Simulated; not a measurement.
# What PBE and PBE0 cost for C2HCl2Ga

C2HCl2Ga has 6 atoms, and is taken here with a charge of +1 and with spin multiplicity 2. A run at the PBE0-D4/def2-TZVP level (190 basis functions) needed 10 s, on 4 threads of an Arm Neoverse V2, building on an earlier run. Every run below took under a minute.

Neighbour distances: Ga–Cl 2.13 Å, Ga–C 1.88 Å, C–C 1.22 Å, C–H 1.08 Å. Single points, run with an electronic-structure code. Settings: def2-TZVP (190 functions); unrestricted; no search from other starts; started from an earlier run. Each one ran with 4 threads of an Arm Neoverse V2.
- PBE-D4: 3.2 s; energy −2921.03290 hartree
- r²SCAN-D4: 15 s; energy −2921.67388 hartree
- PBE0-D4: 10 s; energy −2921.13058 hartree

No ratio to PBE-D4 is drawn for r²SCAN-D4 or PBE0-D4, because of a start from an earlier run.

The PBE0-D4 run was launched with `dft run in.yaml --threads 4 --pin off --events-out ev --progress --plain --max-ram 3916MiB`.

Each time is the wall time of a single run on a shared host, where other jobs can slow it. The times of the program are those of a development build of December 2026. Results belong to these settings; their convergence is not shown here.
